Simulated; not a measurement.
Ru2O6: results and run times by method

Ru2O6 has 8 atoms, and is taken here as neutral and with spin multiplicity 1. A run at the CCSD(T)/def2-SVP level (146 basis functions) took 3.0 min, on 4 threads of an Arm Neoverse V2, building on an earlier run. Every run below took under five minutes.

Neighbour distances: Ru–Ru 2.50 Å, Ru–O 1.65 to 2.59 Å, O–O 1.32 to 1.40 Å. Single points, computed with an electronic-structure code. Settings: no search from other starts. Hardware for each run: 4 threads of an Arm Neoverse V2.

Method        Basis                      Energy (hartree)  Correlation energy (hartree)  HOMO–LUMO gap (eV)  Dipole (D)  Wall time  Notes
PBE-D4        def2-TZVP (266 functions)  −640.89535        –                             0.39                2.32        4.1 s      core potential; started from an earlier run; also forces
r²SCAN-D4     def2-TZVP (266 functions)  −641.10343        –                             0.61                –           7.5 s      core potential; started from an earlier run
HF            STO-3G (84 functions)      −9238.32886       –                             9.97                –           1.6 s
CAM-B3LYP-D4  def2-TZVP (266 functions)  −640.90762        –                             5.11                –           9.0 s      core potential; started from an earlier run
LC-ωPBE       def2-TZVP (266 functions)  −640.85461        –                             7.47                –           13 s       core potential; started from an earlier run
PBE0-D4       def2-TZVP (266 functions)  −640.66310        –                             2.65                –           6.0 s      core potential; started from an earlier run
PBE-QIDH      def2-TZVP (266 functions)  −640.36394        –                             –                   –           15 s       6 frozen orbitals; core potential; started from an earlier run
MP2           def2-TZVP (266 functions)  −639.81412        −2.68888                      –                   –           37 s       6 frozen orbitals; core potential; started from an earlier run
CCSD(T)       def2-SVP (146 functions)   −638.65178        −2.17182                      –                   –           3.0 min    6 frozen orbitals; core potential; started from an earlier run

No ratio to PBE-D4/def2-TZVP is drawn for the higher levels, since the runs differ in settings. The T1 diagnostic reaches 0.068, so coupled cluster is less dependable here than usual.

The CCSD(T)/def2-SVP run was launched with:
    dft run in.yaml --threads 4 --pin off --events-out ev --progress --plain --max-ram 4787MiB

Each time is the wall time of a single run on a shared host, where other jobs can slow it. The times of the program are those of a development build of December 2026. The results hold for the settings shown, and need not be converged.
